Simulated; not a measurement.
# C4H2F6: results and run times by method

C4H2F6 (SMILES FC(F)(F)C=CC(F)(F)F) has 12 atoms, and is taken here as neutral and with spin multiplicity 1. A run at the CCSD(T)/def2-SVP level (150 basis functions) needed 5.5 min, on 2 threads of an AMD EPYC (Zen 3). Every run below took under ten minutes.

Neighbour distances: C–F 1.34 Å, C–C 1.34 to 1.51 Å, C–H 1.09 Å. Single points, computed with an electronic-structure code. Hardware for each run: 2 threads of an AMD EPYC (Zen 3).
- MP2 (def2-TZVPP, 338 functions; 10 frozen orbitals): 60 s; energy −751.69499 hartree, correlation energy −2.10713 hartree
- CCSD(T) (def2-SVP, 150 functions; 10 frozen orbitals): 5.5 min; energy −750.35482 hartree, correlation energy −1.68770 hartree

No ratio is drawn from the two times, since the runs differ in settings.

Another geometry was used too. Neighbour distances: C–F 1.33 to 1.34 Å, C–C 1.32 to 1.51 Å, C–H 1.08 Å. Single point, computed with an electronic-structure code. Settings: def2-SVP (150 functions); no search from other starts. r²SCAN-D4 took 8.1 s on 2 threads of an AMD EPYC (Zen 3). Result: energy −751.77242 hartree, HOMO–LUMO gap 5.80 eV.

The CCSD(T)/def2-SVP run was launched with `dft run input.yaml --threads 2 --pin off --max-ram 5220MiB --events-out events.jsonl --progress --plain --runs-dir runs`.

Each time is the wall time of a single run on a host shared with other jobs, which makes it rough. The times of the program are those of a development build of December 2026. Unless noted, its times include a search for a lower state from other starts. Results belong to these settings; their convergence is not shown here.
